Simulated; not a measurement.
# What PBE and r²SCAN cost for Ga7As

The system is a crystal of composition Ga7As. A run at the r²SCAN level (8 atoms, 6×6×6 k mesh) took 25 s, on 1 thread of an Arm Neoverse V2. Every run below took under a minute.

Cell: 8 atoms, space group Fm-3m, edges of 6.009 Å, angles of 60°, 19.17 Å³ per atom. Single points with forces and stress, run with an electronic-structure code. Settings: no spin polarisation. Each run used 1 thread of an Arm Neoverse V2.

| Method | Basis | k mesh | Gap (eV) | Pressure (GPa) | Wall time |
| --- | --- | --- | --- | --- | --- |
| PBE | PAW, 420 eV | 4×4×4 | none | 0.1 | 5.3 s |
| r²SCAN | PAW, 500 eV | 6×6×6 | none | −2.6 | 25 s |

No cost ratio is given, since the runs differ in settings.

The r²SCAN run was launched with `dft run input.yaml --threads 1 --pin off --max-ram 2560MiB --backend cpu --events-out ev --progress --plain --runs-dir out`.

Each time is the wall time of a single run on a host shared with other jobs, which makes it rough. The program was a development build of December 2026, and later builds may differ in speed. Results belong to these settings; their convergence is not shown here.
